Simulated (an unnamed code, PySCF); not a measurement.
# C4H6BrN3 at 5 levels of theory: results, times and hardware

C4H6BrN3 (SMILES Cc1nn(C)nc1Br) has 14 atoms, and is taken here as neutral and with spin multiplicity 1. A run at the CCSD(T)/def2-SVP level (160 basis functions) finished in 67 s in the unnamed code, on 4 threads of an Arm Neoverse V2.

Neighbour distances include: C–Br 1.87 Å, N–N 1.31 Å, C–N 1.33 to 1.43 Å, C–C 1.41 to 1.48 Å. TDDFT calculations with polarisability, run with PySCF 2.14.0 (with in-house routines). Settings: def2-SVPD (229 functions); density fitting. Hardware for each run: 1 thread of an Arm Neoverse V2.

| Method | Lowest singlet excitation (eV) | HOMO–LUMO gap (eV) | Notes |
| --- | --- | --- | --- |
| LDA | 5.36 | 4.69 | 6 singlets and 2 triplets; Tamm–Dancoff |
| PBE0 | 5.78 | 6.80 | 6 singlets and 2 triplets; also fields on a grid |

Another geometry was used too. Neighbour distances include: C–Br 1.87 Å, N–N 1.33 Å, C–N 1.34 to 1.45 Å, C–C 1.42 to 1.49 Å. Single points, run with the unnamed code. Hardware for each run: 4 threads of an Arm Neoverse V2.

| Method | Basis | Energy (hartree) | Correlation energy (hartree) | Wall time | Notes |
| --- | --- | --- | --- | --- | --- |
| MP2 | def2-TZVPP (349 functions) | −2892.34351 | −1.54975 | 15 s | 16 frozen orbitals |
| CCSD(T) | def2-SVP (160 functions) | −2891.47672 | −1.35696 | 67 s | 16 frozen orbitals |

No cost ratio is given, since the runs differ in settings.

Neighbour distances include: C–Br 1.87 Å, N–N 1.31 Å, C–N 1.33 to 1.43 Å, C–C 1.41 to 1.48 Å. Single point, computed with the unnamed code. Settings: def2-SVP (160 functions); no search from other starts. r²SCAN-D4 took 2.7 s on 4 threads of an Arm Neoverse V2. Result: energy −2893.68830 hartree.

The CCSD(T)/def2-SVP run was launched with `dft run input.yaml --threads 4 --pin off --max-ram 7830MiB --events-out events.jsonl --progress --plain --runs-dir runs`.

Times are wall-clock times, each measured once on a host shared with other jobs, which makes it rough. The times of the unnamed code are those of a development build of December 2026. Unless noted, its times include a search for a lower state from other starts. The results hold for the settings shown, and need not be converged.
